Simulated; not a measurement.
How long does HSE06 take for ZnGeO3?

The system is a crystal of composition ZnGeO3. A run at the HSE06 level (10 atoms, 4×4×4 k mesh) finished in 5.0 min, on 4 threads of an Intel Xeon at 2.5 GHz (Skylake/Cascade Lake). Every run below took under ten minutes.

Cell: 10 atoms, space group R-3, edges of 5.413 Å, angles of 54.5°, 9.78 Å³ per atom. Single points with forces, stress and bands on a path, run with an electronic-structure code. Settings: no spin polarisation. Each one ran with 4 threads of an Intel Xeon at 2.5 GHz (Skylake/Cascade Lake).

Method  Basis        k mesh  Gap (eV)  Pressure (GPa)  Largest force (eV/Å)  Wall time
PBE     PAW, 420 eV  6×6×6   2.63      10.8            0.274                 12 s
r²SCAN  PAW, 500 eV  6×6×6   3.29      1.6             0.024                 18 s
HSE06   PAW, 420 eV  4×4×4   4.52      1.2             0.230                 5.0 min
PBE0    PAW, 420 eV  4×4×4   5.24      1.1             0.223                 5.0 min

No ratio to PBE is drawn for r²SCAN, HSE06 or PBE0, since the runs differ in settings.

Starting cell: 10 atoms, space group R-3, edges of 5.433 Å, angles of 54.6°, 9.91 Å³ per atom. Relaxation of cell and atoms, computed with an electronic-structure code. Settings: plane waves to 500 eV with PAW; a 6×6×6 k mesh; no spin polarisation. r²SCAN+rVV10 took 47 s on 4 threads of an Arm Neoverse V1. Result: relaxed volume 9.78 Å³/atom, gap 3.25 eV.

The HSE06 run was launched with:
    dft run input.yaml --threads 4 --pin off --max-ram 6451MiB --backend cpu --events-out ev --progress --plain --runs-dir out

Each time is the wall time of a single run on a host shared with other jobs, which makes it rough. The times of the program are those of a development build of December 2026. Gaps are read on the k mesh, which can miss the band edges. The results hold for the settings shown, and need not be converged.
